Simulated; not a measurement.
WPt3Sb4 at 2 levels of theory: results, times and hardware

The system is a crystal of composition WPt3Sb4. A relaxation of cell and atoms at the r²SCAN+rVV10 level (8 atoms, 4×4×4 k mesh) took 96 s, on 4 threads of an Arm Neoverse V1.

Starting cell: 8 atoms, space group R3, edges of 5.440 Å, angles of 97.8°, 19.51 Å³ per atom. Relaxation of cell and atoms, computed with an electronic-structure code. Settings: plane waves to 500 eV with PAW; a 4×4×4 k mesh; no spin polarisation. r²SCAN+rVV10 took 96 s on 4 threads of an Arm Neoverse V1. Result: relaxed volume 19.70 Å³/atom, no gap.

Starting cell: 8 atoms, space group R3, edges of 5.834 Å, angles of 89.7°, 24.81 Å³ per atom. Relaxation of cell and atoms, run with an electronic-structure code. Settings: plane waves to 420 eV with PAW; a 4×4×4 k mesh; no spin polarisation. PBEsol took 70 s on 4 threads of an Arm Neoverse V1. Result: relaxed volume 19.51 Å³/atom, no gap.

The r²SCAN+rVV10 run was launched with:
    dft run input.yaml --threads 4 --pin off --max-ram 4608MiB --backend cpu --events-out ev --progress --plain --runs-dir out

Times are wall-clock times, each measured once on a host shared with other jobs, which makes it rough. The program was a development build of December 2026, and later builds may differ in speed. The results hold for the settings shown, and need not be converged.
